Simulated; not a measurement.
# The cost of calculations on SiPNH2O

SiPNH2O (SMILES O=[Si]1NP1) has 6 atoms, and is taken here as neutral and with spin multiplicity 1. A run at the CCSD(T)/def2-TZVP level (148 basis functions) needed 78 s, on 1 thread of an AMD EPYC (Zen 3). Every run below took under five minutes.

Neighbour distances include: Si–P 2.21 Å, P–N 1.81 Å, Si–O 1.51 Å, Si–N 1.70 Å. Single points, computed with an electronic-structure code. Each one ran with 1 thread of an AMD EPYC (Zen 3).

| Method | Basis | Energy (hartree) | Wall time | Notes |
| --- | --- | --- | --- | --- |
| r²SCAN-D4 | def2-SVP (74 functions) | −761.59055 | 4.5 s | no search from other starts |
| HF | STO-3G (30 functions) | −751.13078 | 0.60 s |  |

No cost ratio is given, since the runs differ in settings.

Another geometry was used too. Neighbour distances include: Si–P 2.19 Å, P–N 1.83 Å, Si–O 1.53 Å, Si–N 1.66 Å. Single point, run with an electronic-structure code. Settings: def2-TZVP (148 functions). CCSD(T) (12 frozen orbitals) took 78 s on 1 thread of an AMD EPYC (Zen 3). Result: energy −760.95562 hartree, correlation energy −0.74428 hartree.

The CCSD(T)/def2-TZVP run was launched with `dft run input.yaml --threads 1 --pin off --max-ram 2610MiB --events-out events.jsonl --progress --plain --runs-dir runs`.

Each time is the wall time of a single run on a host shared with other jobs, which makes it rough. The times of the program are those of a development build of December 2026. Unless noted, its times include a search for a lower state from other starts. The results hold for the settings shown, and need not be converged.
